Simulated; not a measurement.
# Pb3SnSe4: results and run times by method

The system is a crystal of composition Pb3SnSe4. A run at the HSE06 level (8 atoms, 6×6×4 k mesh) finished in 9.7 min, on 4 threads of an Intel Xeon 6975P-C (Granite Rapids). Every run below took under ten minutes.

Starting cell: 8 atoms, space group C2/m, edges of 4.343, 7.521 and 7.521 Å, angles of 99.6°, 90° and 106.8°, 28.95 Å³ per atom. Relaxations of cell and atoms, run with an electronic-structure code. Settings: an 8×8×6 k mesh; no spin polarisation. Each run used 4 threads of an Intel Xeon at 2.7 GHz.

| Method | Basis | Relaxed volume (Å³/atom) | Gap (eV) | Wall time | Notes |
| --- | --- | --- | --- | --- | --- |
| PBE | PAW, 420 eV | 29.51 | 0.17 | 4.0 min |  |
| PBEsol | PAW, 420 eV | 27.87 | 0.09 | 3.3 min |  |
| r²SCAN | PAW, 500 eV | 28.94 | 0.34 | 8.3 min | also fields on a grid |

No ratio to PBE is drawn for r²SCAN, since the runs differ in settings.

Another cell: 8 atoms, space group C2/m, edges of 4.189, 7.258 and 7.261 Å, angles of 99.6°, 90° and 106.8°, 26.02 Å³ per atom. Single points with forces, stress and bands on a path, run with an electronic-structure code. Settings: plane waves to 420 eV with PAW; no spin polarisation.

| Method | k mesh | Gap (eV) | Pressure (GPa) | Largest force (eV/Å) | Wall time | Hardware |
| --- | --- | --- | --- | --- | --- | --- |
| LDA-D3(BJ) | 10×10×6 | none | 0.0 | 0.002 | 53 s | 4 threads, Intel Xeon at 2.7 GHz |
| HSE06 | 6×6×4 | 0.01 | 6.4 | 0.011 | 9.7 min | 4 threads, Intel Xeon 6975P-C (Granite Rapids) |

No cost ratio is given, since the runs differ in hardware and settings.

The HSE06 run was launched with `dft run input.yaml --threads 4 --pin off --max-ram 10240MiB --backend cpu --events-out ev --progress --plain --runs-dir out`.

Each time is the wall time of a single run on a shared host, where other jobs can slow it. The program was a development build of December 2026, and later builds may differ in speed. Gaps are read on the k mesh, which can miss the band edges. Results belong to these settings; their convergence is not shown here.
